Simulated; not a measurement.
# Timings for GaBSiH6O: LDA, CCSD(T) and more

GaBSiH6O (SMILES B[O][GaH][SiH3]) has 10 atoms, and is taken here as neutral and with spin multiplicity 1. A run at the CCSD(T)/def2-TZVPP level (236 basis functions) needed 2.0 min, on 4 threads of an Arm Neoverse V2. Every run below took under five minutes.

Neighbour distances include: Ga–Si 2.40 Å, Ga–O 1.80 Å, B–O 1.33 Å, Ga–H 1.56 Å. Single points, run with an electronic-structure code. Hardware for each run: 4 threads of an Arm Neoverse V2.

| Method | Basis | Energy (hartree) | Correlation energy (hartree) | HOMO–LUMO gap (eV) | Dipole (D) | Wall time | Notes |
| --- | --- | --- | --- | --- | --- | --- | --- |
| LDA | def2-TZVPP (236 functions) | −2313.05704 | – | 3.34 | – | 1.1 s |  |
| BLYP-D4 | def2-TZVPP (236 functions) | −2318.17269 | – | 3.51 | – | 2.0 s |  |
| B97M-V | def2-TZVPP (236 functions) | −2317.66947 | – | 3.86 | – | 9.5 s |  |
| r²SCAN-D4 | def2-TZVPP (236 functions) | −2318.02905 | – | 3.96 | 2.27 | 4.2 s | also forces |
| HSE06-D4 | def2-TZVPP (236 functions) | −2317.61537 | – | 4.83 | – | 3.0 s |  |
| LC-ωPBE | def2-TZVPP (236 functions) | −2317.71582 | – | 10.43 | – | 2.4 s |  |
| PBE0-D4 | def2-TZVPP (236 functions) | −2317.62877 | – | 5.60 | – | 2.8 s |  |
| PBE-QIDH | def2-TZVPP (236 functions) | −2317.18763 | – | – | – | 4.9 s | 16 frozen orbitals |
| MP2 | def2-QZVPP (453 functions) | −2316.35874 | −0.97325 | – | – | 20 s | 16 frozen orbitals |
| RPA@PBE | def2-TZVPP (236 functions) | −2316.43687 | −1.17948 | – | – | 4.6 s | 16 frozen orbitals |
| CCSD(T) | def2-TZVPP (236 functions) | −2316.08773 | −0.75688 | – | – | 2.0 min | 16 frozen orbitals |

On like hardware and at like settings, PBE-QIDH/def2-TZVPP took about 4.2 times as long as LDA/def2-TZVPP, RPA@PBE/def2-TZVPP about 4.0 times and CCSD(T)/def2-TZVPP about 100 times. No ratio to LDA/def2-TZVPP is drawn for r²SCAN-D4/def2-TZVPP or MP2/def2-QZVPP, since the runs differ in settings.

The CCSD(T)/def2-TZVPP run was launched with `dft run in.yaml --threads 4 --pin off --events-out ev --progress --plain --max-ram 10444MiB`.

Times are wall-clock times, each measured once on a host shared with other jobs, which makes it rough. The program was a development build of December 2026, and later builds may differ in speed. Unless noted, its times include a search for a lower state from other starts. The results hold for the settings shown, and need not be converged.
